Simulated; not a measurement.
# Al16SbN15 at 4 levels of theory: results, times and hardware

The system is a supercell of composition Al16SbN15. A run at the HSE06 level (32 atoms, 1×1×1 shifted k mesh) needed 11 s, on 8 threads of an Arm Neoverse V1, building on an earlier run. Every run below took under a minute.

Cell: 32 atoms, edges of 6.260, 6.260 and 10.035 Å, angles of 90°, 90° and 120°, 10.64 Å³ per atom. Single points with forces, run with an electronic-structure code. Settings: a 1×1×1 shifted k mesh; no spin polarisation. Each run used 8 threads of an Arm Neoverse V1.

| Method | Basis | Gap (eV) | Largest force (eV/Å) | Wall time | Notes |
| --- | --- | --- | --- | --- | --- |
| LDA | PAW (an earlier set), 420 eV | 2.39 | 0.142 | 1.5 s |  |
| PBE | PAW (an earlier set), 550 eV | 2.44 | 0.034 | 2.3 s |  |
| r²SCAN | PAW (an earlier set), 500 eV | 2.89 | 0.223 | 3.0 s |  |
| HSE06 | PAW (an earlier set), 420 eV | 3.61 | 0.170 | 11 s | started from an earlier run; also populations and analysis of states |

No ratio to PBE is drawn for r²SCAN or HSE06, since the runs differ in settings. The gap is 1.22 eV wider with HSE06 than with LDA. At one k point in this cell, the results of HSE06 may be off.

The HSE06 run was launched with `dft run input.yaml --threads 8 --pin off --max-ram 18841MiB --backend cpu --events-out ev --progress --plain --runs-dir out`.

Times are wall-clock times, each measured once on a shared host, where other jobs can slow it. The program was a development build of December 2026, and later builds may differ in speed. Gaps lie between the cell's highest filled and lowest empty level on the k mesh. The 1×1×1 mesh is coarse, and a denser one would cost more. Results belong to these settings; their convergence is not shown here.
